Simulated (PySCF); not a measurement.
# Timings for C7H8NO: ωB97X and PBE0

C7H8NO (SMILES [NH3+]c1ccc(C=O)cc1) has 17 atoms, and is taken here with a charge of +1 and with spin multiplicity 1. An NMR calculation at the PBE0/pcSseg-1 level (193 basis functions) needed 49 s in PySCF, on 1 thread of an Arm Neoverse N1. Every run below took under a minute.

Neighbour distances include: C–O 1.20 Å, C–N 1.48 Å, C–C 1.39 to 1.50 Å, N–H 1.03 Å. NMR calculation, computed with PySCF 2.14.0 (with in-house routines). Settings: pcSseg-1 (193 functions); density fitting. PBE0 took 49 s on 1 thread of an Arm Neoverse N1. Result: mean C shielding 41.7 ppm, mean H shielding 23.61 ppm, HOMO–LUMO gap 5.04 eV.

The geometry is the same as above. Single point, run with PySCF 2.14.0 (with in-house routines). Settings: def2-TZVP (327 functions); density fitting; continuum solvent, 1,4-dioxane. ωB97X-D3(BJ) took 51 s on 1 thread of an Arm Neoverse N1. Result: energy −401.64123 hartree, HOMO–LUMO gap 9.98 eV.

Each time is the wall time of a single run on a host shared with other jobs, which makes it rough. Results belong to these settings; their convergence is not shown here.
